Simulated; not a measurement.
# C7H10O: results and run times by method

C7H10O (SMILES CC1=CC=C(O)C1C) has 18 atoms, and is taken here as neutral and with spin multiplicity 1. A run at the CCSD(T)/def2-SVP level (162 basis functions) needed 2.6 min, on 2 threads of an Arm Neoverse V1. Every run below took under five minutes.

Neighbour distances: C–O 1.36 Å, C–C 1.36 to 1.54 Å, O–H 0.97 Å, C–H 1.10 to 1.12 Å. Single points, computed with an electronic-structure code. Each one ran with 2 threads of an Arm Neoverse V1.
- MP2 (def2-TZVPP, 388 functions; 8 frozen orbitals): 34 s; energy −347.24249 hartree, correlation energy −1.39387 hartree
- CCSD(T) (def2-SVP, 162 functions; 8 frozen orbitals): 2.6 min; energy −346.71465 hartree, correlation energy −1.25020 hartree

No ratio is drawn from the two times, since the runs differ in settings.

Another geometry was used too. Neighbour distances: C–O 1.36 Å, C–C 1.34 to 1.53 Å, O–H 0.96 Å, C–H 1.07 to 1.10 Å. Single point, computed with an electronic-structure code. Settings: def2-SVP (162 functions); no search from other starts. r²SCAN-D4 took 4.8 s on 2 threads of an Arm Neoverse V1. Result: energy −347.49782 hartree, HOMO–LUMO gap 3.67 eV.

The CCSD(T)/def2-SVP run was launched with `dft run input.yaml --threads 2 --pin off --max-ram 5220MiB --events-out events.jsonl --progress --plain --runs-dir runs`.

Each time is the wall time of a single run on a shared host, where other jobs can slow it. The times of the program are those of a development build of December 2026. Unless noted, its times include a search for a lower state from other starts. Results belong to these settings; their convergence is not shown here.
